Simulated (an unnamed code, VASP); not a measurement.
# Ba7Ti8BiO24: results and run times by method

The system is a supercell of composition Ba7Ti8BiO24 with a charge of +2 per cell. A run at the r²SCAN level (40 atoms, 1×1×1 shifted k mesh) needed 4.1 s in the unnamed code, on one NVIDIA GB200 GPU and 8 threads of an Arm Neoverse V2.

Cell: 40 atoms, edges of 7.940 Å, angles of 90°, 12.52 Å³ per atom. Single point with forces, populations and analysis of states, run with the unnamed code. Settings: plane waves to 500 eV with PAW; a 1×1×1 shifted k mesh; spin-polarised; symmetry off. r²SCAN took 4.1 s on one NVIDIA GB200 GPU and 8 threads of an Arm Neoverse V2. Result: gap 0.12 eV, largest force 0.155 eV/Å, net moment 1.00 μB.

The cell is the same as above. Single point with forces, stress and populations, computed with VASP 6.6.1. Settings: plane waves to 520 eV with PAW (Ba_sv, Bi_d, O, Ti_sv); a 1×1×1 shifted k mesh; spin-polarised; symmetry off; PBEsol. Result: largest force 0.250 eV/Å, net moment 0.47 μB.

The r²SCAN run was launched with `dft run in.yaml --threads 8 --pin off --max-ram 118750MiB --runs-dir r --events-out ev --progress --plain --backend cuda --devices 0, --max-vram 170GiB`.

Times are wall-clock times, each measured once on a shared host, where other jobs can slow it. Other jobs may have used the GPU too. The times of the unnamed code are those of a development build of December 2026. With spin, its times can include a search for a lower state. Gaps lie between the cell's highest filled and lowest empty level on the k mesh. The 1×1×1 mesh is coarse, and a denser one would cost more. The results hold for the settings shown, and need not be converged.
